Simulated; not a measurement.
# What PBE and HSE06 cost for C127NH

The system is a supercell of composition C127NH with a charge of +1 per cell. A run at the HSE06 level (129 atoms, 1×1×1 shifted k mesh) needed 44 s, on one NVIDIA H100 GPU and 4 threads of an AMD EPYC 7R13 (Zen 3), building on an earlier run. Every run below took under a minute.

Cell: 129 atoms, edges of 10.102 Å, angles of 60°, 5.65 Å³ per atom. Single points with forces, run with an electronic-structure code. Settings: spin-polarised; total moment held. Each run used one NVIDIA H100 GPU and 4 threads of an AMD EPYC 7R13 (Zen 3).

| Method | Basis | k mesh | Gap (eV) | Largest force (eV/Å) | Net moment (μB) | Wall time | Notes |
| --- | --- | --- | --- | --- | --- | --- | --- |
| PBE | PAW (an earlier set), 420 eV | 2×2×2 shifted | 0.54 | 0.139 | 1.00 | 19 s | started from an earlier run; also populations, field gradients and analysis of states |
| r²SCAN | PAW (an earlier set), 500 eV | 2×2×2 shifted | 0.87 | 0.348 | 1.00 | 7.8 s |  |
| HSE06 | PAW (an earlier set), 420 eV | 1×1×1 shifted | 1.71 | 0.147 | 1.00 | 44 s | started from an earlier run; also populations, field gradients and analysis of states |

No ratio to PBE is drawn for r²SCAN or HSE06, since the runs differ in settings.

Each time is the wall time of a single run on a host shared with other jobs, which makes it rough. Other jobs may have used the GPU too. The times of the program are those of a development build of December 2026. With spin, its times can include a search for a lower state. Gaps lie between the cell's highest filled and lowest empty level on the k mesh. The 1×1×1 mesh is coarse, and a denser one would cost more. The results hold for the settings shown, and need not be converged.
